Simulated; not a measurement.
# The cost of calculations on C6H18AlN3

C6H18AlN3 has 28 atoms, and is taken here as neutral and with spin multiplicity 3, which need not be its ground state. A run at the PBE0-D4/def2-TZVP level (424 basis functions) finished in 7.0 s, on one NVIDIA H100 GPU and 2 threads of an AMD EPYC 7R13 (Zen 3).

Neighbour distances: Al–N 1.79 Å, C–N 1.45 Å, C–H 1.10 to 1.11 Å. Single points, run with an electronic-structure code. Settings: def2-TZVP (424 functions); unrestricted; no search from other starts; density fitting. Each run used one NVIDIA H100 GPU and 2 threads of an AMD EPYC 7R13 (Zen 3).
- PBE-D4 (started from an earlier run): 3.4 s; energy −645.57612 hartree
- r²SCAN-D4 (started from an earlier run): 5.0 s; energy −645.95892 hartree
- PBE0-D4: 7.0 s; energy −645.62487 hartree

No ratio to PBE-D4 is drawn for r²SCAN-D4 or PBE0-D4, because of different settings or a start from an earlier run.

The PBE0-D4 run was launched with `dft run in.yaml --threads 2 --pin off --events-out ev --progress --plain --max-ram 31744MiB --backend cuda --devices 0, --max-vram 18GiB`.

Times are wall-clock times, each measured once on a shared host, where other jobs can slow it. Other jobs may have used the GPU too. The program was a development build of December 2026, and later builds may differ in speed. The results hold for the settings shown, and need not be converged.
